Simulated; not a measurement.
# CH5BClGeN: results and run times by method

CH5BClGeN (SMILES Cl[B]1C[NH][GeH2]1) has 10 atoms, and is taken here as neutral and with spin multiplicity 1. A run at the CCSD(T)/def2-TZVPP level (253 basis functions) took 3.9 min, on 4 threads of an Arm Neoverse V1. Every run below took under five minutes.

Neighbour distances include: Ge–N 1.87 Å, B–Ge 2.07 Å, B–Cl 1.72 Å, C–N 1.47 Å. Single points, run with an electronic-structure code. Each one ran with 4 threads of an Arm Neoverse V1.

| Method | Basis | Energy (hartree) | Correlation energy (hartree) | HOMO–LUMO gap (eV) | Dipole (D) | Wall time | Notes |
| --- | --- | --- | --- | --- | --- | --- | --- |
| LDA | def2-TZVPP (253 functions) | −2652.23165 | – | 2.39 | – | 1.6 s |  |
| BLYP-D4 | def2-TZVPP (253 functions) | −2657.99532 | – | 2.55 | – | 2.6 s |  |
| B97M-V | def2-TZVPP (253 functions) | −2657.48089 | – | 3.19 | – | 13 s |  |
| r²SCAN-D4 | def2-TZVPP (253 functions) | −2657.87203 | – | 3.03 | 1.01 | 6.5 s | also forces |
| CAM-B3LYP-D4 | def2-TZVPP (253 functions) | −2658.05595 | – | 7.36 | – | 4.8 s |  |
| HSE06-D4 | def2-TZVPP (253 functions) | −2657.41519 | – | 4.02 | – | 4.5 s |  |
| PBE0-D4 | def2-TZVPP (253 functions) | −2657.42990 | – | 4.81 | – | 4.0 s |  |
| B2PLYP | def2-TZVPP (253 functions) | −2657.37463 | – | – | – | 7.0 s | 17 frozen orbitals |
| MP2 | def2-QZVPP (480 functions) | −2656.12622 | −1.22999 | – | – | 30 s | 17 frozen orbitals |
| RPA@PBE | def2-TZVPP (253 functions) | −2656.25081 | −1.48638 | – | – | 6.5 s | 17 frozen orbitals |
| CCSD(T) | def2-TZVPP (253 functions) | −2655.83311 | −0.99669 | – | – | 3.9 min | 17 frozen orbitals |

With matching settings and hardware, B2PLYP/def2-TZVPP took about 4.4 times as long as LDA/def2-TZVPP, RPA@PBE/def2-TZVPP about 4.1 times and CCSD(T)/def2-TZVPP about 150 times. No ratio to LDA/def2-TZVPP is drawn for r²SCAN-D4/def2-TZVPP or MP2/def2-QZVPP, since the runs differ in settings.

The CCSD(T)/def2-TZVPP run was launched with `dft run in.yaml --threads 4 --pin off --events-out ev --progress --plain --max-ram 10444MiB`.

Times are wall-clock times, each measured once on a host shared with other jobs, which makes it rough. The program was a development build of December 2026, and later builds may differ in speed. Unless noted, its times include a search for a lower state from other starts. Results belong to these settings; their convergence is not shown here.
